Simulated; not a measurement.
# Mo2O6: results and run times by method

Mo2O6 has 8 atoms, and is taken here with a charge of +1 and with spin multiplicity 2. A run at the PBE0-D4/def2-TZVP level (266 basis functions) needed 64 s, on 4 threads of an Arm Neoverse V1. Every run below took under five minutes.

Neighbour distances: Mo–Mo 2.87 Å, Mo–O 1.68 to 1.91 Å. Single points, run with an electronic-structure code. Settings: def2-TZVP (266 functions); unrestricted; no search from other starts; core potential. Each one ran with 4 threads of an Arm Neoverse V1.

| Method | Energy (hartree) | Wall time | Notes |
| --- | --- | --- | --- |
| PBE-D4 | −587.54796 | 11 s | started from an earlier run |
| r²SCAN-D4 | −587.76620 | 28 s | started from an earlier run |
| PBE0-D4 | −587.33123 | 64 s |  |

No ratio to PBE-D4 is drawn for r²SCAN-D4 or PBE0-D4, because of different settings or a start from an earlier run.

The PBE0-D4 run was launched with `dft run in.yaml --threads 4 --pin off --events-out ev --progress --plain --max-ram 4787MiB`.

Each time is the wall time of a single run on a shared host, where other jobs can slow it. The program was a development build of December 2026, and later builds may differ in speed. Results belong to these settings; their convergence is not shown here.
